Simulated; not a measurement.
The cost of calculations on LiMgN2H2Br

LiMgN2H2Br has 7 atoms, and is taken here as neutral and with spin multiplicity 1. A run at the r²SCAN-D4/def2-SVP level (97 basis functions) finished in 4.8 s, on 1 thread of an Arm Neoverse V1. Every run below took under ten seconds.

Neighbour distances include: Mg–Br 3.12 Å, Li–Br 2.36 Å, Mg–N 2.16 Å, Li–Mg 2.55 Å. Single points, run with an electronic-structure code. Hardware for each run: 1 thread of an Arm Neoverse V1.

Method     Basis                    Energy (hartree)  Wall time  Notes
r²SCAN-D4  def2-SVP (97 functions)  −2891.89565       4.8 s      no search from other starts
HF         STO-3G (44 functions)    −2857.78826       0.42 s

No cost ratio is given, since the runs differ in settings.

The r²SCAN-D4/def2-SVP run was launched with:
    dft run input.yaml --threads 1 --pin off --max-ram 2610MiB --events-out events.jsonl --progress --plain --runs-dir runs

Times are wall-clock times, each measured once on a host shared with other jobs, which makes it rough. The times of the program are those of a development build of December 2026. Unless noted, its times include a search for a lower state from other starts. Results belong to these settings; their convergence is not shown here.
